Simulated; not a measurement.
# How long does CCSD(T) take for CH5BLiN?

CH5BLiN has 9 atoms, and is taken here as neutral and with spin multiplicity 1. A run at the CCSD(T)/def2-TZVPP level (182 basis functions) took 45 s, on 2 threads of an Arm Neoverse V1. Every run below took under a minute.

Neighbour distances include: C–N 1.33 Å, B–N 1.42 Å, Li–B 1.97 Å, N–H 1.01 Å. Single points, computed with an electronic-structure code. Settings: def2-TZVPP (182 functions). Each one ran with 2 threads of an Arm Neoverse V1.
- PBE-D4: 2.1 s; energy −128.05444 hartree
- r²SCAN-D4: 4.9 s; energy −128.15640 hartree
- B3LYP-D4: 3.0 s; energy −128.26162 hartree
- PBE0-D4: 2.6 s; energy −128.06377 hartree, HOMO–LUMO gap 1.99 eV
- ωB97M-V: 9.5 s; energy −128.15062 hartree
- CCSD(T) (3 frozen orbitals): 45 s; energy −127.94483 hartree, correlation energy −0.62723 hartree

At the same numerical settings on the same kind of machine, r²SCAN-D4 took about 2.3 times as long as PBE-D4, ωB97M-V about 4.5 times and CCSD(T) about 21 times.

The CCSD(T) run was launched with `dft run in.yaml --threads 2 --pin off --events-out ev --progress --plain --max-ram 4352MiB`.

Times are wall-clock times, each measured once on a host shared with other jobs, which makes it rough. The program was a development build of December 2026, and later builds may differ in speed. Unless noted, its times include a search for a lower state from other starts. The results hold for the settings shown, and need not be converged.
